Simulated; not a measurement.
# The cost of calculations on GaBGeSiH4

GaBGeSiH4 has 8 atoms, and is taken here as neutral and with spin multiplicity 1. A run at the r²SCAN-D4/def2-SVP level (116 basis functions) needed 1.3 s, on 2 threads of an Intel Xeon 6975P-C (Granite Rapids). Every run below took under ten seconds.

Neighbour distances include: Ga–Ge 2.65 Å, Ge–Si 2.33 Å, Ga–Si 2.56 Å, B–Ge 2.01 Å. Single points, computed with an electronic-structure code. Each one ran with 2 threads of an Intel Xeon 6975P-C (Granite Rapids).

| Method | Basis | Energy (hartree) | HOMO–LUMO gap (eV) | Wall time | Notes |
| --- | --- | --- | --- | --- | --- |
| r²SCAN-D4 | def2-SVP (116 functions) | −4317.82736 | 1.85 | 1.3 s | no search from other starts |
| HF | STO-3G (54 functions) | −4264.80588 | – | 0.50 s |  |

No ratio is drawn from the two times, since the runs differ in settings.

The r²SCAN-D4/def2-SVP run was launched with `dft run input.yaml --threads 2 --pin off --max-ram 4350MiB --events-out events.jsonl --progress --plain --runs-dir runs`.

Times are wall-clock times, each measured once on a shared host, where other jobs can slow it. The program was a development build of December 2026, and later builds may differ in speed. Unless noted, its times include a search for a lower state from other starts. Results belong to these settings; their convergence is not shown here.
